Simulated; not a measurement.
# Timings for C4H13BS: HF and r²SCAN

C4H13BS has 19 atoms, and is taken here as neutral and with spin multiplicity 1. A run at the r²SCAN-D4/def2-SVP level (153 basis functions) took 4.2 s, on 2 threads of an Arm Neoverse V1. Every run below took under ten seconds.

Neighbour distances include: C–S 1.84 Å, C–C 1.52 to 1.53 Å, B–C 1.58 Å, S–H 1.33 Å. No bond of normal length joins C4H11BS, H and H, which come within 0.79 Å. Single points, computed with an electronic-structure code. Each run used 2 threads of an Arm Neoverse V1.

| Method | Basis | Energy (hartree) | HOMO–LUMO gap (eV) | Wall time | Notes |
| --- | --- | --- | --- | --- | --- |
| r²SCAN-D4 | def2-SVP (153 functions) | −582.81895 | 3.53 | 4.2 s | no search from other starts |
| HF | STO-3G (47 functions) | −574.67722 | – | 0.32 s |  |

No ratio is drawn from the two times, since the runs differ in settings.

The r²SCAN-D4/def2-SVP run was launched with `dft run input.yaml --threads 2 --pin off --max-ram 6090MiB --events-out events.jsonl --progress --plain --runs-dir runs`.

Each time is the wall time of a single run on a shared host, where other jobs can slow it. The times of the program are those of a development build of December 2026. Unless noted, its times include a search for a lower state from other starts. The results hold for the settings shown, and need not be converged.
